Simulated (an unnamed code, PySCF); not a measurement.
# Timings for C4H9PSi: r²SCAN and more

C4H9PSi (SMILES C=CC1PC1[SiH3]) has 15 atoms, and is taken here as neutral and with spin multiplicity 1.

Neighbour distances include: C–P 1.86 to 1.87 Å, Si–C 1.89 Å, C–C 1.32 to 1.51 Å, P–H 1.41 Å. Single points, computed with the unnamed code. Each one ran with 4 threads of an Arm Neoverse N1.

| Method | Basis | Energy (hartree) | Wall time | Notes |
| --- | --- | --- | --- | --- |
| r²SCAN-D4 | def2-SVP (137 functions) | −788.16629 | 3.0 s | no search from other starts |
| HF | STO-3G (47 functions) | −777.31388 | 0.28 s |  |

No ratio is drawn from the two times, since the runs differ in settings.

Another geometry was used too. Neighbour distances include: C–P 1.85 to 1.87 Å, Si–C 1.89 Å, C–C 1.32 to 1.51 Å, P–H 1.40 Å. NMR calculation with field gradients and fields on a grid, computed with PySCF 2.14.0 (with in-house routines). Settings: pcSseg-1 (161 functions); density fitting; PBE0. Result: mean C shielding 110.3 ppm, mean H shielding 28.16 ppm, HOMO–LUMO gap 6.49 eV.

The r²SCAN-D4/def2-SVP run was launched with `dft run input.yaml --threads 4 --pin off --max-ram 7830MiB --events-out events.jsonl --progress --plain --runs-dir runs`.

Each time is the wall time of a single run on a host shared with other jobs, which makes it rough. The unnamed code was a development build of December 2026, and later builds may differ in speed. Unless noted, its times include a search for a lower state from other starts. Results belong to these settings; their convergence is not shown here.
